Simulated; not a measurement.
# C3H4Ga at 2 levels of theory: results, times and hardware

C3H4Ga (SMILES C1[CH]2[Ga][CH]12) has 8 atoms, and is taken here as neutral and with spin multiplicity 2. A run at the r²SCAN-D4/def2-SVP level (94 basis functions) took 5.1 s, on 2 threads of an Intel Xeon at 2.5 GHz (Skylake/Cascade Lake). Every run below took under a minute.

Neighbour distances: Ga–C 2.27 Å, C–C 1.44 to 1.50 Å, C–H 1.08 to 1.10 Å. Single points, run with an electronic-structure code. Settings: unrestricted. Hardware for each run: 2 threads of an Intel Xeon at 2.5 GHz (Skylake/Cascade Lake).

| Method | Basis | Energy (hartree) | Wall time | Notes |
| --- | --- | --- | --- | --- |
| r²SCAN-D4 | def2-SVP (94 functions) | −2041.04103 | 5.1 s | no search from other starts |
| HF | STO-3G (37 functions) | −2015.37929 | 10 s |  |

No cost ratio is given, since the runs differ in settings. ⟨S²⟩ of the unrestricted determinant reaches 1.08, against 0.75 for a pure spin state.

The r²SCAN-D4/def2-SVP run was launched with `dft run input.yaml --threads 2 --pin off --max-ram 4350MiB --events-out events.jsonl --progress --plain --runs-dir runs`.

Times are wall-clock times, each measured once on a shared host, where other jobs can slow it. The program was a development build of December 2026, and later builds may differ in speed. Unless noted, its times include a search for a lower state from other starts. The results hold for the settings shown, and need not be converged.
